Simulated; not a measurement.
# OsSe: results and run times by method

The system is a crystal of composition OsSe. A run at the r²SCAN level (2 atoms, 12×12×12 k mesh) took 15 s, on 2 threads of an Arm Neoverse V2.

Cell: 2 atoms, space group Fm-3m, edges of 3.654 Å, angles of 60°, 17.25 Å³ per atom. Single points with forces, stress and populations, run with an electronic-structure code. Settings: spin-polarised. Each run used 2 threads of an Arm Neoverse V2.
- PBE (plane waves to 420 eV with PAW; 6×6×6 mesh): 1.2 s; no gap, pressure −0.2 GPa, net moment 0.18 μB
- r²SCAN (plane waves to 500 eV with PAW; 12×12×12 mesh): 15 s; no gap, pressure −1.9 GPa, net moment 0.78 μB

No cost ratio is given, since the runs differ in settings.

The r²SCAN run was launched with `dft run input.yaml --threads 2 --pin off --max-ram 2662MiB --backend cpu --events-out ev --progress --plain --runs-dir out`.

Each time is the wall time of a single run on a shared host, where other jobs can slow it. The program was a development build of December 2026, and later builds may differ in speed. With spin, its times can include a search for a lower state. The results hold for the settings shown, and need not be converged.
